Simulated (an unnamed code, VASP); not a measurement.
# Sn31Te32: PBEsol and HSE06

The system is a supercell of composition Sn31Te32 with a charge of −2 per cell. A run at the HSE06 level (63 atoms, 1×1×1 shifted k mesh) took 62 s in the unnamed code, on one NVIDIA GB200 GPU and 8 threads of an Arm Neoverse V2.

Cell: 63 atoms, edges of 12.569 Å, angles of 90°, 31.52 Å³ per atom. Single point with forces, populations and analysis of states, computed with the unnamed code. Settings: plane waves to 420 eV with PAW; a 1×1×1 shifted k mesh; no spin polarisation; symmetry off. HSE06 took 62 s on one NVIDIA GB200 GPU and 8 threads of an Arm Neoverse V2. Result: largest force 0.032 eV/Å.

At one k point in this cell, the results of HSE06 may be off.

The cell is the same as above. Single point with forces, stress and fields on a grid, computed with VASP 6.6.1. Settings: plane waves to 400 eV with PAW (Sn_d, Te); a 1×1×1 shifted k mesh; no spin polarisation; symmetry off; PBEsol. Result: largest force 0.038 eV/Å.

The HSE06 run was launched with `dft run in.yaml --threads 8 --pin off --max-ram 118750MiB --runs-dir r --events-out ev --progress --plain --backend cuda --devices 0, --max-vram 170GiB`.

Each time is the wall time of a single run on a shared host, where other jobs can slow it. Other jobs may have used the GPU too. The unnamed code was a development build of December 2026, and later builds may differ in speed. The results hold for the settings shown, and need not be converged.
